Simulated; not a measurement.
Timings for C2H3MgSi: HF and r²SCAN

C2H3MgSi (SMILES [MgH][C]#C[SiH2]) has 7 atoms, and is taken here as neutral and with spin multiplicity 2. A run at the r²SCAN-D4/def2-SVP level (79 basis functions) took 5.1 s, on 1 thread of an Arm Neoverse V1. Every run below took under ten seconds.

Neighbour distances include: Si–C 1.81 Å, Mg–C 2.05 Å, C–C 1.22 Å, Si–H 1.45 to 1.46 Å. Single points, run with an electronic-structure code. Settings: unrestricted. Each run used 1 thread of an Arm Neoverse V1.

Method     Basis                    Energy (hartree)  Wall time  Notes
r²SCAN-D4  def2-SVP (79 functions)  −567.14652        5.1 s      no search from other starts
HF         STO-3G (31 functions)    −559.14960        0.26 s

No ratio is drawn from the two times, since the runs differ in settings. ⟨S²⟩ of the unrestricted determinant reaches 1.07, against 0.75 for a pure spin state.

The r²SCAN-D4/def2-SVP run was launched with:
    dft run input.yaml --threads 1 --pin off --max-ram 2610MiB --events-out events.jsonl --progress --plain --runs-dir runs

Each time is the wall time of a single run on a host shared with other jobs, which makes it rough. The times of the program are those of a development build of December 2026. Unless noted, its times include a search for a lower state from other starts. The results hold for the settings shown, and need not be converged.
